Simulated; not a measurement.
# What PBE and RPA@HF cost for C2H7BiO

C2H7BiO has 11 atoms, and is taken here as neutral and with spin multiplicity 3, which need not be its ground state. A run at the RPA@HF/def2-TZVP level (185 basis functions) needed 13 s, on 4 threads of an Arm Neoverse V2. Every run below took under a minute.

Neighbour distances include: Bi–O 2.11 Å, C–O 1.40 Å, C–C 1.51 Å, Bi–H 1.80 to 1.81 Å. Single points, run with an electronic-structure code. Settings: def2-TZVP (185 functions); unrestricted; core potential. Hardware for each run: 4 threads of an Arm Neoverse V2.
- PBE-D4 (no search from other starts; started from an earlier run): 3.1 s; energy −370.02916 hartree
- r²SCAN-D4 (no search from other starts; started from an earlier run): 7.0 s; energy −370.19846 hartree
- PBE0-D4 (no search from other starts): 5.5 s; energy −370.00617 hartree
- RPA@HF (7 frozen orbitals): 13 s; energy −369.22067 hartree, correlation energy −1.09092 hartree

No ratio to PBE-D4 is drawn for r²SCAN-D4, PBE0-D4 or RPA@HF, because of different settings or a start from an earlier run.

The RPA@HF run was launched with `dft run in.yaml --threads 4 --pin off --events-out ev --progress --plain --max-ram 3916MiB`.

Times are wall-clock times, each measured once on a host shared with other jobs, which makes it rough. The program was a development build of December 2026, and later builds may differ in speed. Unless noted, its times include a search for a lower state from other starts. The results hold for the settings shown, and need not be converged.
